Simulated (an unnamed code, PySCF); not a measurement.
# C3H8B2O: results and run times by method

C3H8B2O (SMILES BOBC(=C)C) has 14 atoms, and is taken here as neutral and with spin multiplicity 1. A run at the CCSD(T)/def2-SVP level (124 basis functions) took 23 s in the unnamed code, on 2 threads of an Arm Neoverse V1.

Neighbour distances include: B–O 1.29 to 1.30 Å, C–C 1.33 to 1.50 Å, B–C 1.58 Å, C–H 1.08 to 1.09 Å. NMR calculations, computed with PySCF 2.14.0 (with in-house routines). Settings: density fitting. Each run used 1 thread of an AMD EPYC 9R45 (Zen 5).
- PBE (pcseg-1, 124 functions): mean C shielding 86.9 ppm, mean H shielding 27.28 ppm, HOMO–LUMO gap 4.47 eV
- PBE0 (cc-pVDZ, 124 functions; continuum solvent, dimethylsulfoxide; also field gradients): mean C shielding 96.3 ppm, mean H shielding 27.31 ppm, HOMO–LUMO gap 6.53 eV

Another geometry was used too. Neighbour distances include: B–O 1.33 to 1.34 Å, C–C 1.35 to 1.50 Å, B–C 1.56 Å, C–H 1.09 to 1.10 Å. Single points, computed with the unnamed code. Each run used 2 threads of an Arm Neoverse V1.
- MP2 (def2-TZVPP, 298 functions; 6 frozen orbitals): 13 s; energy −243.57549 hartree, correlation energy −0.92652 hartree
- CCSD(T) (def2-SVP, 124 functions; 6 frozen orbitals): 23 s; energy −243.22029 hartree, correlation energy −0.84334 hartree

No ratio is drawn from the two times, since the runs differ in settings.

Neighbour distances include: B–O 1.29 to 1.30 Å, C–C 1.33 to 1.50 Å, B–C 1.58 Å, C–H 1.08 to 1.09 Å. Single point, computed with the unnamed code. Settings: def2-SVP (124 functions); no search from other starts. r²SCAN-D4 took 2.4 s on 2 threads of an Arm Neoverse V1. Result: energy −243.76757 hartree.

The CCSD(T)/def2-SVP run was launched with `dft run input.yaml --threads 2 --pin off --max-ram 4350MiB --events-out events.jsonl --progress --plain --runs-dir runs`.

Each time is the wall time of a single run on a host shared with other jobs, which makes it rough. The times of the unnamed code are those of a development build of December 2026. Unless noted, its times include a search for a lower state from other starts. The results hold for the settings shown, and need not be converged.
